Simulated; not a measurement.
# What PBE and r²SCAN cost for Ba2Hg

The system is a crystal of composition Ba2Hg. A relaxation of cell and atoms at the r²SCAN level (3 atoms, 14×14×14 k mesh) took 10 min, on 1 thread of an Arm Neoverse V1.

Starting cell: 3 atoms, space group I4/mmm, edges of 8.155 Å, angles of 150.2°, 150.2° and 42.7°, 44.66 Å³ per atom. Relaxations of cell and atoms, computed with an electronic-structure code. Settings: no spin polarisation.

| Method | Basis | k mesh | Relaxed volume (Å³/atom) | Gap (eV) | Wall time | Hardware |
| --- | --- | --- | --- | --- | --- | --- |
| PBE | PAW, 420 eV | 16×16×16 | 45.94 | none | 6.5 min | 1 thread, Arm Neoverse V2 |
| PBEsol | PAW, 420 eV | 14×14×14 | 42.46 | none | 5.1 min | 1 thread, Arm Neoverse V1 |
| r²SCAN | PAW, 500 eV | 14×14×14 | 45.64 | none | 10 min | 1 thread, Arm Neoverse V1 |

No ratio to PBE is drawn for r²SCAN, since the runs differ in hardware and settings.

The r²SCAN run was launched with `dft run input.yaml --threads 1 --pin off --max-ram 2560MiB --backend cpu --events-out ev --progress --plain --runs-dir out`.

Each time is the wall time of a single run on a host shared with other jobs, which makes it rough. The times of the program are those of a development build of December 2026. Results belong to these settings; their convergence is not shown here.
